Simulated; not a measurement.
# How long does B2PLYP take for C4H12O4?

C4H12O4 has 20 atoms, and is taken here with a charge of +1 and with spin multiplicity 2. A run at the B2PLYP/def2-TZVPP level needed 53 s, on 8 threads of an Intel Xeon at 2.5 GHz (Skylake/Cascade Lake).

Neighbour distances: C–O 1.31 to 1.43 Å, C–C 1.50 to 1.80 Å, O–H 0.96 to 1.01 Å, C–H 1.09 to 1.10 Å. No bond of normal length joins C2H6O2 and C2H6O2, which come within 1.57 Å. Single points, computed with an electronic-structure code. Settings: def2-TZVPP; unrestricted. Each one ran with 8 threads of an Intel Xeon at 2.5 GHz (Skylake/Cascade Lake).

| Method | Energy (hartree) | Wall time | Notes |
| --- | --- | --- | --- |
| LDA | −456.78789 | 14 s |  |
| PBE-D4 | −459.90755 | 35 s |  |
| r²SCAN-D4 | −460.18356 | 41 s |  |
| B3LYP-D4 | −460.45251 | 42 s |  |
| PBE0-D4 | −459.91942 | 26 s |  |
| ωB97M-V | −460.23524 | 86 s |  |
| B2PLYP | −460.07304 | 53 s | 8 frozen orbitals |

No ratio to PBE-D4 is drawn for the higher levels, because of searches for a lower state.

The B2PLYP run was launched with `dft run input.yaml --threads 8 --pin off --max-ram 22528MiB --backend cpu --events-out ev --progress --plain --runs-dir out`.

Each time is the wall time of a single run on a host shared with other jobs, which makes it rough. The program was a development build of December 2026, and later builds may differ in speed. Unless noted, its times include a search for a lower state from other starts. The results hold for the settings shown, and need not be converged.
